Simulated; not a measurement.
# Timings for Ta4NiP: PBE, r²SCAN and more

The system is a crystal of composition Ta4NiP. A run at the r²SCAN level (12 atoms, 6×6×8 k mesh) took 12 min, on 2 threads of an Arm Neoverse V1.

Cell: 12 atoms, space group P4/mcc, edges of 6.157, 6.157 and 4.959 Å, angles of 90°, 15.67 Å³ per atom. Single points with forces, stress, bands on a path, DOS and populations, computed with an electronic-structure code. Settings: a 6×6×8 k mesh. Hardware for each run: 2 threads of an Arm Neoverse V1.

| Method | Basis | Gap (eV) | Pressure (GPa) | Largest force (eV/Å) | Wall time | Notes |
| --- | --- | --- | --- | --- | --- | --- |
| PBE | PAW, 420 eV | none | 0.0 | 0.001 | 2.4 min | no spin polarisation; also fields on a grid |
| PBEsol | PAW, 420 eV | none | −7.0 | 0.081 | 2.4 min | no spin polarisation |
| r²SCAN | PAW, 500 eV | none | −3.8 | 0.114 | 12 min | spin-polarised; also fields on a grid |

No ratio to PBE is drawn for r²SCAN, since the runs differ in settings.

The r²SCAN run was launched with `dft run input.yaml --threads 2 --pin off --max-ram 5120MiB --backend cpu --events-out ev --progress --plain --runs-dir out`.

Each time is the wall time of a single run on a host shared with other jobs, which makes it rough. The times of the program are those of a development build of December 2026. With spin, its times can include a search for a lower state. Some runs may not have reached the lowest state. The results hold for the settings shown, and need not be converged.
